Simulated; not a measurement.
# The cost of calculations on AlH3OCl2

AlH3OCl2 has 7 atoms, and is taken here as neutral and with spin multiplicity 1. A geometry optimisation at the PBE0-D4/def2-SVP level (83 basis functions) needed 2.1 min, on 1 thread of an Arm Neoverse V1. Every run below took under five minutes.

Neighbour distances at the start include: Al–Cl 2.09 Å, Al–O 1.69 Å, Cl–H 1.34 Å, Al–H 1.57 Å. No bond of normal length joins AlH2OCl and HCl, which come within 1.86 Å. Geometry optimisation, run with an electronic-structure code. Settings: def2-SVP (83 functions). PBE0-D4 took 2.1 min on 1 thread of an Arm Neoverse V1. Result: energy −1239.06563 hartree, dipole 2.17 D.

Neighbour distances at the start include: Al–Cl 2.10 Å, Al–O 1.76 Å, Cl–H 1.34 Å, Al–H 1.59 Å. No bond of normal length joins AlH2OCl and HCl, which come within 2.20 Å. Geometry optimisation, run with an electronic-structure code. Settings: 6-31G* (78 functions). PBE-D4 took 23 s on 2 threads of an Arm Neoverse V2. Result: energy −1239.36555 hartree, dipole 5.47 D.

The PBE0-D4/def2-SVP run was launched with `dft run input.yaml --threads 1 --pin off --max-ram 2048MiB --backend cpu --events-out ev --progress --plain --runs-dir out`.

Times are wall-clock times, each measured once on a host shared with other jobs, which makes it rough. The program was a development build of December 2026, and later builds may differ in speed. Unless noted, its times include a search for a lower state from other starts. The results hold for the settings shown, and need not be converged.
